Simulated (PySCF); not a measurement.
# The cost of calculations on SiN2H6Cl4

SiN2H6Cl4 has 13 atoms, and is taken here as neutral and with spin multiplicity 1. An NMR calculation at the PBE0/pcSseg-1 level (184 basis functions) took 38 s in PySCF, on 1 thread of an Arm Neoverse V1. Every run below took under a minute.

Neighbour distances: Si–Cl 2.18 Å, Si–N 1.96 Å, N–H 1.02 Å. NMR calculations, computed with PySCF 2.14.0 (with in-house routines). Settings: pcSseg-1 (184 functions); density fitting. Each run used 1 thread of an Arm Neoverse V1.
- PBE0 (also field gradients and fields on a grid): 38 s; mean H shielding 27.59 ppm, HOMO–LUMO gap 7.34 eV
- ωB97X-D: 38 s; mean H shielding 27.69 ppm, HOMO–LUMO gap 11.00 eV

No ratio is drawn from the two times, since the runs differ in settings.

Each time is the wall time of a single run on a host shared with other jobs, which makes it rough. Results belong to these settings; their convergence is not shown here.
